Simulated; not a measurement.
# The cost of calculations on C2SeSn

C2SeSn (SMILES [C]1=[C]2[Se][Sn]=12) has 4 atoms, and is taken here as neutral and with spin multiplicity 1. A run at the CCSD(T)/def2-TZVPP level (160 basis functions) took 80 s, on 2 threads of an Arm Neoverse V2.

Neighbour distances: Sn–Se 2.75 Å, Sn–C 2.23 to 2.25 Å, C–Se 1.85 Å, C–C 1.28 Å. Single points, computed with an electronic-structure code. Settings: core potential. Each one ran with 2 threads of an Arm Neoverse V2.

| Method | Basis | Energy (hartree) | Correlation energy (hartree) | HOMO–LUMO gap (eV) | Dipole (D) | Wall time | Notes |
| --- | --- | --- | --- | --- | --- | --- | --- |
| PBE0 | def2-TZVPD (187 functions) | −2691.64837 | – | 3.24 | 4.41 | 6.9 s | also forces |
| CCSD(T) | def2-TZVPP (160 functions) | −2689.77491 | −0.89452 | – | – | 80 s | 15 frozen orbitals |

No ratio is drawn from the two times, since the runs differ in settings.

The CCSD(T)/def2-TZVPP run was launched with `dft run input.yaml --threads 2 --pin off --max-ram 4350MiB --events-out events.jsonl --progress --plain --runs-dir runs`.

Times are wall-clock times, each measured once on a host shared with other jobs, which makes it rough. The times of the program are those of a development build of December 2026. Unless noted, its times include a search for a lower state from other starts. Results belong to these settings; their convergence is not shown here.
